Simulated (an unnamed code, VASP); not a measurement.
# RuAu at 6 levels of theory: results, times and hardware

The system is a crystal of composition RuAu. A run at the B3LYP level (2 atoms, 4×4×4 k mesh) finished in 30 s in the unnamed code, on one NVIDIA H100 GPU and 2 threads of an AMD EPYC 7R13 (Zen 3).

Cell: 2 atoms, space group Pm-3m, edges of 3.165 Å, angles of 90°, 15.85 Å³ per atom. Single points with forces and stress, computed with the unnamed code. Settings: no spin polarisation.

| Method | Basis | k mesh | Gap (eV) | Pressure (GPa) | Wall time | Hardware | Notes |
| --- | --- | --- | --- | --- | --- | --- | --- |
| PBE | PAW, 420 eV | 7×7×7 | none | 0.1 | 0.44 s | 2 threads, Intel Xeon 6975P-C (Granite Rapids) | also fields on a grid |
| r²SCAN | PAW, 500 eV | 5×5×5 | none | −5.6 | 2.0 s | 2 threads, Arm Neoverse V1 | also DOS |
| B3LYP | PAW, 420 eV | 4×4×4 | none | 5.2 | 30 s | 1 × NVIDIA H100 + 2 threads, AMD EPYC 7R13 (Zen 3) |  |
| PBE0 | PAW, 420 eV | 4×4×4 | none | −7.1 | 13 s | 1 × NVIDIA H100 + 2 threads, AMD EPYC 7R13 (Zen 3) |  |
| PBE0 | PAW, 420 eV | 5×5×5 | none | −9.2 | 40 s | 2 threads, Intel Xeon at 2.5 GHz (Skylake/Cascade Lake) | also fields on a grid |
| PBEsol0 | PAW, 420 eV | 4×4×4 | none | −13.4 | 6.9 s | 1 × NVIDIA H100 + 2 threads, AMD EPYC 7R13 (Zen 3) |  |

No ratio to PBE is drawn for the higher levels, since the runs differ in hardware and settings.

The starting cell is the same as above. Relaxations of cell and atoms, run with VASP 6.6.1. Settings: no spin polarisation.

| Method | Basis | k mesh | Relaxed volume (Å³/atom) | Gap (eV) | Hardware |
| --- | --- | --- | --- | --- | --- |
| PBEsol | PAW (Au, Ru_pv), 500 eV | 8×8×8 | 15.20 | none | 1 MPI rank, Intel Xeon 6975P-C (Granite Rapids) |
| PBE0 | PAW (Au, Ru_pv), 600 eV | 4×4×4 | 15.34 | none | 1 MPI rank, AMD EPYC (Zen 5) |

Starting cell: 2 atoms, space group Pm-3m, edges of 3.137 Å, angles of 90°, 15.43 Å³ per atom. Relaxation of cell and atoms, computed with the unnamed code. Settings: plane waves to 500 eV with PAW; a 14×14×14 k mesh; no spin polarisation. r²SCAN took 18 s on 1 thread of a virtual AMD Turin (Zen 5). Result: relaxed volume 15.49 Å³/atom, no gap.

The r²SCAN (relaxation) run was launched with `dft run input.yaml --threads 1 --pin off --max-ram 2560MiB --backend cpu --events-out ev --progress --plain --runs-dir out`.

Each time is the wall time of a single run on a host shared with other jobs, which makes it rough. Other jobs may have used the GPU too. The unnamed code was a development build of December 2026, and later builds may differ in speed. The 4×4×4 mesh is coarse, and a denser one would cost more. Results belong to these settings; their convergence is not shown here.
